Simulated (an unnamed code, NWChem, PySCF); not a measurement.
CH6NSi at 10 levels of theory: results, times and hardware

CH6NSi (SMILES CN[SiH2-]) has 9 atoms, and is taken here with a charge of −1 and with spin multiplicity 1. A run at the CCSD(T)/def2-TZVPPD level (224 basis functions) took 87 s in the unnamed code, on 2 threads of an Arm Neoverse V2.

Neighbour distances include: Si–N 1.78 Å, C–N 1.42 Å, Si–H 1.51 to 1.53 Å, N–H 1.02 Å. Single points, computed with NWChem 7.3.0. Each run used 1 thread of an Intel Xeon Platinum 8559C (Emerald Rapids).

Method     Basis                        Energy (hartree)  Correlation energy (hartree)  HOMO–LUMO gap (eV)  Notes
r²SCAN     6-311+G** (110 functions)    −385.89400        –                             2.54                also forces
HF         def2-SVP (76 functions)      −384.52934        –                             10.06               also forces
CAM-B3LYP  aug-cc-pVDZ (127 functions)  −385.90888        –                             –                   also forces
PBE0       def2-SVP (76 functions)      −385.53233        –                             –                   also forces
MP2        6-31G (43 functions)         −384.84983        −0.25711                      –                   7 frozen orbitals; also forces
CCSD(T)    3-21G (43 functions)         −382.92297        −0.29396                      –                   7 frozen orbitals

No ratio to r²SCAN/6-311+G** is drawn for the higher levels, since the runs differ in settings. The highest filled level lies above zero in at least one run, where the extra charge is then held only by the finite basis.

Another geometry was used too. Neighbour distances include: Si–N 1.83 Å, C–N 1.44 Å, Si–H 1.54 to 1.56 Å, N–H 1.00 Å. Single point, run with PySCF 2.14.0. Settings: ma-def2-SVP (70 functions); density fitting with cc-pvqz-jkfit; G₀W₀@HFLYP. Result: HOMO–LUMO gap 6.49 eV.

The GW gap is that between quasiparticle levels.

Another geometry was used too. Neighbour distances include: Si–N 1.82 Å, C–N 1.44 Å, Si–H 1.54 to 1.57 Å, N–H 1.01 Å. Single points, run with the unnamed code. Settings: def2-TZVPPD (224 functions). Each run used 2 threads of an Arm Neoverse V2.

Method     Energy (hartree)  Correlation energy (hartree)  Wall time  Notes
PBE-D4     −385.72961        –                             2.7 s
r²SCAN-D4  −385.91404        –                             6.0 s
ωB97M-V    −385.92492        –                             13 s
CCSD(T)    −385.35749        −0.60223                      87 s       7 frozen orbitals

On like hardware and at like settings, r²SCAN-D4 took about 2.2 times as long as PBE-D4, ωB97M-V about 4.6 times and CCSD(T) about 32 times.

The CCSD(T)/def2-TZVPPD run was launched with:
    dft run in.yaml --threads 2 --pin off --events-out ev --progress --plain --max-ram 4352MiB

Each time is the wall time of a single run on a host shared with other jobs, which makes it rough. The unnamed code was a development build of December 2026, and later builds may differ in speed. Unless noted, its times include a search for a lower state from other starts. Results belong to these settings; their convergence is not shown here.
